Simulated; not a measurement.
# C5H5F2 at 3 levels of theory: results, times and hardware

C5H5F2 (SMILES FCC[c+]1cc1F) has 12 atoms, and is taken here with a charge of +1 and with spin multiplicity 1. A run at the CCSD(T)/def2-SVP level (123 basis functions) finished in 25 s, on 2 threads of an Intel Xeon at 2.7 GHz. Every run below took under a minute.

Neighbour distances: C–F 1.26 to 1.37 Å, C–C 1.36 to 1.53 Å, C–H 1.09 to 1.11 Å. Single points, run with an electronic-structure code. Each run used 2 threads of an Intel Xeon at 2.7 GHz.

| Method | Basis | Energy (hartree) | Correlation energy (hartree) | Wall time | Notes |
| --- | --- | --- | --- | --- | --- |
| MP2 | def2-TZVPP (287 functions) | −392.18683 | −1.24646 | 9.6 s | 7 frozen orbitals |
| CCSD(T) | def2-SVP (123 functions) | −391.54055 | −1.06772 | 25 s | 7 frozen orbitals |

No ratio is drawn from the two times, since the runs differ in settings.

Another geometry was used too. Neighbour distances: C–F 1.26 to 1.37 Å, C–C 1.37 to 1.54 Å, C–H 1.07 to 1.10 Å. Single point, computed with an electronic-structure code. Settings: def2-SVP (123 functions); no search from other starts. r²SCAN-D4 took 1.8 s on 2 threads of an Intel Xeon at 2.7 GHz. Result: energy −392.34015 hartree.

The CCSD(T)/def2-SVP run was launched with `dft run input.yaml --threads 2 --pin off --max-ram 4350MiB --events-out events.jsonl --progress --plain --runs-dir runs`.

Times are wall-clock times, each measured once on a shared host, where other jobs can slow it. The times of the program are those of a development build of December 2026. Unless noted, its times include a search for a lower state from other starts. The results hold for the settings shown, and need not be converged.
